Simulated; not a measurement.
# The cost of calculations on CH2Na

CH2Na has 4 atoms, and is taken here with a charge of +1 and with spin multiplicity 1. A run at the CCSD(T)/def2-TZVPP level (91 basis functions) took 1.1 s, on 2 threads of an Arm Neoverse V2. Every run below took under ten seconds.

Neighbour distances: C–H 1.12 Å. No bond of normal length joins CH2 and Na, which come within 2.69 Å. Single points, run with an electronic-structure code. Settings: def2-TZVPP (91 functions). Each run used 2 threads of an Arm Neoverse V2.
- PBE-D4: 0.55 s; energy −201.04803 hartree
- r²SCAN-D4: 1.1 s; energy −201.16639 hartree
- B3LYP-D4: 0.65 s; energy −201.24730 hartree
- PBE0-D4: 0.55 s; energy −201.07068 hartree, HOMO–LUMO gap 3.67 eV
- ωB97M-V: 2.2 s; energy −201.19102 hartree
- CCSD(T) (2 frozen orbitals): 1.1 s; energy −200.89673 hartree, correlation energy −0.33760 hartree

On like hardware and at like settings, ωB97M-V took about 2.1 times as long as r²SCAN-D4, and CCSD(T) about 1.1 times. No ratio to r²SCAN-D4 is drawn for B3LYP-D4 or PBE0-D4, because of a very short run.

The CCSD(T) run was launched with `dft run in.yaml --threads 2 --pin off --events-out ev --progress --plain --max-ram 4352MiB`.

Times are wall-clock times, each measured once on a shared host, where other jobs can slow it. The program was a development build of December 2026, and later builds may differ in speed. Unless noted, its times include a search for a lower state from other starts. Results belong to these settings; their convergence is not shown here.
